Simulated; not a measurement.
# What PBE0 and CCSD(T) cost for AlSi2H4F

AlSi2H4F (SMILES [F][AlH][SiH]=[SiH2]) has 8 atoms, and is taken here as neutral and with spin multiplicity 1. A run at the CCSD(T)/def2-SVP level (88 basis functions) finished in 10 s, on 1 thread of an Intel Xeon at 2.5 GHz (Skylake/Cascade Lake). Every run below took under a minute.

Neighbour distances include: Si–Si 2.19 Å, Al–Si 2.41 Å, Al–F 1.69 Å, Si–H 1.50 to 1.51 Å. Single points, computed with an electronic-structure code. Hardware for each run: 1 thread of an Intel Xeon at 2.5 GHz (Skylake/Cascade Lake).

| Method | Basis | Energy (hartree) | Correlation energy (hartree) | HOMO–LUMO gap (eV) | Dipole (D) | Wall time | Notes |
| --- | --- | --- | --- | --- | --- | --- | --- |
| PBE0 | def2-TZVPD (205 functions) | −923.29553 | – | 3.74 | 1.70 | 24 s | also forces |
| MP2 | def2-TZVPP (213 functions) | −922.20145 | −0.56624 | – | – | 22 s | 16 frozen orbitals |
| CCSD(T) | def2-SVP (88 functions) | −921.72120 | −0.50248 | – | – | 10 s | 16 frozen orbitals |

No ratio to PBE0/def2-TZVPD is drawn for MP2/def2-TZVPP or CCSD(T)/def2-SVP, since the runs differ in settings.

The CCSD(T)/def2-SVP run was launched with `dft run input.yaml --threads 1 --pin off --max-ram 2610MiB --events-out events.jsonl --progress --plain --runs-dir runs`.

Times are wall-clock times, each measured once on a host shared with other jobs, which makes it rough. The program was a development build of December 2026, and later builds may differ in speed. Unless noted, its times include a search for a lower state from other starts. The results hold for the settings shown, and need not be converged.
